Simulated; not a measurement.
# Hf31CuO64 at 3 levels of theory: results, times and hardware

The system is a supercell of composition Hf31CuO64 with a charge of −2 per cell. A run at the HSE06 level (96 atoms, 1×1×1 k mesh) finished in 79 s, on one NVIDIA H100 GPU and 4 threads of an AMD EPYC 7R13 (Zen 3), building on an earlier run. Every run below took under five minutes.

Cell: 96 atoms, edges of 10.323, 10.425 and 10.705 Å, angles of 90°, 99.7° and 90°, 11.83 Å³ per atom. Single points with forces, run with an electronic-structure code. Settings: a 1×1×1 k mesh; spin-polarised; total moment held. Hardware for each run: one NVIDIA H100 GPU and 4 threads of an AMD EPYC 7R13 (Zen 3).
- PBE (plane waves to 420 eV with PAW (an earlier set); started from an earlier run): 5.6 s; gap 0.37 eV, largest force 0.032 eV/Å, net moment 1.00 μB
- r²SCAN (plane waves to 500 eV with PAW (an earlier set)): 10 s; gap 0.95 eV, largest force 0.186 eV/Å, net moment 1.00 μB
- HSE06 (plane waves to 420 eV with PAW (an earlier set); started from an earlier run; also populations, field gradients and analysis of states): 79 s; gap 3.64 eV, largest force 0.349 eV/Å, net moment 1.00 μB

No ratio to PBE is drawn for r²SCAN or HSE06, since the runs differ in settings. The gap is 3.27 eV wider with HSE06 than with PBE.

Times are wall-clock times, each measured once on a host shared with other jobs, which makes it rough. Other jobs may have used the GPU too. The program was a development build of December 2026, and later builds may differ in speed. With spin, its times can include a search for a lower state. Gaps lie between the cell's highest filled and lowest empty level on the k mesh. Results belong to these settings; their convergence is not shown here.
